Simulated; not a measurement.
# Si7O6: results and run times by method

Si7O6 has 13 atoms, and is taken here with a charge of +1 and with spin multiplicity 2. A run at the PBE0-D4/def2-SVP level (210 basis functions) finished in 37 s, on 4 threads of an Arm Neoverse N1, building on an earlier run. Every run below took under a minute.

Neighbour distances: Si–Si 2.31 to 2.52 Å, Si–O 1.64 to 1.89 Å. Single points, run with an electronic-structure code. Settings: def2-SVP (210 functions); unrestricted; no search from other starts; started from an earlier run. Each run used 4 threads of an Arm Neoverse N1.
- PBE-D4 (also forces): 20 s; energy −2475.46429 hartree
- r²SCAN-D4: 48 s; energy −2476.50786 hartree
- PBE0-D4: 37 s; energy −2475.60070 hartree

No ratio to PBE-D4 is drawn for r²SCAN-D4 or PBE0-D4, since the runs differ in settings.

The PBE0-D4 run was launched with `dft run in.yaml --threads 4 --pin off --events-out ev --progress --plain --max-ram 6963MiB`.

Times are wall-clock times, each measured once on a host shared with other jobs, which makes it rough. The times of the program are those of a development build of December 2026. The results hold for the settings shown, and need not be converged.
